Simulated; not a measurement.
# Timings for InSiH3OF: HF and r²SCAN

InSiH3OF (SMILES O[SiH][InH][F]) has 7 atoms, and is taken here as neutral and with spin multiplicity 2. A run at the r²SCAN-D4/def2-SVP level (87 basis functions) took 1.9 s, on 2 threads of an Intel Xeon 6975P-C (Granite Rapids). Every run below took under ten seconds.

Neighbour distances include: In–Si 2.98 Å, In–F 2.18 Å, Si–O 1.60 Å, In–H 2.08 Å. Single points, computed with an electronic-structure code. Settings: unrestricted. Each one ran with 2 threads of an Intel Xeon 6975P-C (Granite Rapids).
- r²SCAN-D4 (def2-SVP, 87 functions; no search from other starts; core potential): 1.9 s; energy −656.20331 hartree
- HF (STO-3G, 49 functions): 1.6 s; energy −6141.94805 hartree

No cost ratio is given, since the runs differ in settings.

The r²SCAN-D4/def2-SVP run was launched with `dft run input.yaml --threads 2 --pin off --max-ram 4350MiB --events-out events.jsonl --progress --plain --runs-dir runs`.

Each time is the wall time of a single run on a shared host, where other jobs can slow it. The times of the program are those of a development build of December 2026. Unless noted, its times include a search for a lower state from other starts. Results belong to these settings; their convergence is not shown here.
